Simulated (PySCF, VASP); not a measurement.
# CHClF2 at 3 levels of theory: results, times and hardware

The system is CHClF2 in a periodic box. A run at the G₀W₀@PBE0 level (5 atoms, 1×1×1 k mesh) needed 45 s in PySCF, on 2 threads of an Intel Xeon at 2.7 GHz, building on an earlier run.

Cell: 5 atoms, edges of 12.000, 11.000 and 11.000 Å, angles of 90°. Single points, computed with PySCF 2.14.0. Settings: Gaussian basis pob-tzvp-rev2 (all-electron); a 1×1×1 k mesh; no spin polarisation; integrals read from an earlier run. Each run used 2 threads of an Intel Xeon at 2.7 GHz.
- RPA@PBE (8 frozen bands; time includes a second solve with a finite-size correction): 37 s; correlation energy −5.106 eV/atom
- G₀W₀@PBE0 (8 frozen bands): 45 s; gap 15.70 eV

No ratio is drawn from the two times, because of a start from an earlier run. The 15.70 eV of G₀W₀@PBE0 is a quasiparticle gap; its starting point has 10.56 eV.

Cell: 5 atoms, edges of 12.000, 11.000 and 11.000 Å, angles of 90°. Its atoms' positions may differ from those above. Single point with forces, run with VASP 6.6.1. Settings: plane waves to 720 eV with PAW (C, Cl, F, H); a 1×1×1 k mesh; no spin polarisation. PBE result: gap 7.17 eV, largest force 1.435 eV/Å.

The forces show that the atoms are well away from equilibrium.

The G₀W₀@PBE0 run was launched with `OMP_NUM_THREADS=2 python -u run.py > log`.

Times are wall-clock times, each measured once on a shared host, where other jobs can slow it. Gaps lie between the cell's highest filled and lowest empty level on the k mesh. The results hold for the settings shown, and need not be converged.
